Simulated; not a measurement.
# The cost of calculations on Li32CF31

The system is a supercell of composition Li32CF31 with a charge of +1 per cell. A run at the HSE06 level (64 atoms, 1×1×1 shifted k mesh) finished in 3.3 min, on 7 threads of an Arm Neoverse V2. Every run below took under five minutes.

Cell: 64 atoms, edges of 8.015 Å, angles of 90°, 8.05 Å³ per atom. Single point with forces, populations and analysis of states, computed with an electronic-structure code. Settings: plane waves to 420 eV with PAW; a 1×1×1 shifted k mesh; spin-polarised; symmetry off. HSE06 took 3.3 min on 7 threads of an Arm Neoverse V2. Result: gap 4.46 eV, largest force 0.252 eV/Å, net moment 2.00 μB.

Starting cell: 64 atoms, edges of 8.015 Å, angles of 90°, 8.05 Å³ per atom. Its atoms' positions may differ from those above. Relaxation of the atoms, computed with an electronic-structure code. Further output: populations. Settings: plane waves to 420 eV with PAW; a 1×1×1 shifted k mesh; no spin polarisation; symmetry off. PBEsol took 23 s on 7 threads of an Arm Neoverse V2. Result: no gap.

The HSE06 run was launched with `dft run in.yaml --threads 7 --pin off --max-ram 13300MiB --runs-dir r --events-out ev --progress --plain`.

Each time is the wall time of a single run on a host shared with other jobs, which makes it rough. The times of the program are those of a development build of December 2026. With spin, its times can include a search for a lower state. Gaps lie between the cell's highest filled and lowest empty level on the k mesh. The 1×1×1 mesh is coarse, and a denser one would cost more. Results belong to these settings; their convergence is not shown here.
